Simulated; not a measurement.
# The cost of calculations on La3Tl

The system is a crystal of composition La3Tl. A relaxation of cell and atoms at the r²SCAN level (4 atoms, 10×10×10 k mesh) needed 23 s, on 8 threads of an Arm Neoverse V2. Every run below took under a minute.

Starting cell: 4 atoms, space group I4/mmm, edges of 6.347 Å, angles of 133.6°, 133.6° and 67.7°, 32.90 Å³ per atom. Relaxations of cell and atoms, run with an electronic-structure code. Settings: a 10×10×10 k mesh; no spin polarisation.
- PBE (plane waves to 420 eV with PAW; also fields on a grid): 11 s on 8 threads of an Arm Neoverse V1; relaxed volume 32.73 Å³/atom, no gap
- PBEsol (plane waves to 420 eV with PAW; also fields on a grid): 9.0 s on 8 threads of an Intel Xeon 6975P-C (Granite Rapids); relaxed volume 30.47 Å³/atom, no gap
- r²SCAN (plane waves to 500 eV with PAW): 23 s on 8 threads of an Arm Neoverse V2; relaxed volume 32.41 Å³/atom, no gap

No ratio to PBE is drawn for r²SCAN, since the runs differ in hardware and settings.

The r²SCAN run was launched with `dft run input.yaml --threads 8 --pin off --max-ram 14336MiB --backend cpu --events-out ev --progress --plain --runs-dir out`.

Each time is the wall time of a single run on a host shared with other jobs, which makes it rough. The times of the program are those of a development build of December 2026. Results belong to these settings; their convergence is not shown here.
